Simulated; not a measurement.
# SiNSF at 2 levels of theory: results, times and hardware

SiNSF (SMILES FS1=[Si]=N1) has 4 atoms, and is taken here as neutral and with spin multiplicity 1. A run at the r²SCAN-D4/def2-SVP level (64 basis functions) needed 1.5 s, on 1 thread of an Arm Neoverse V1.

Neighbour distances: Si–S 2.34 Å, S–F 1.72 Å, N–S 1.64 Å, Si–N 1.70 Å. Single points, computed with an electronic-structure code. Hardware for each run: 1 thread of an Arm Neoverse V1.
- r²SCAN-D4 (def2-SVP, 64 functions; no search from other starts): 1.5 s; energy −841.73276 hartree
- HF (STO-3G, 28 functions): 0.14 s; energy −830.40882 hartree

No cost ratio is given, since the runs differ in settings.

The r²SCAN-D4/def2-SVP run was launched with `dft run input.yaml --threads 1 --pin off --max-ram 2610MiB --events-out events.jsonl --progress --plain --runs-dir runs`.

Each time is the wall time of a single run on a shared host, where other jobs can slow it. The program was a development build of December 2026, and later builds may differ in speed. Unless noted, its times include a search for a lower state from other starts. Results belong to these settings; their convergence is not shown here.
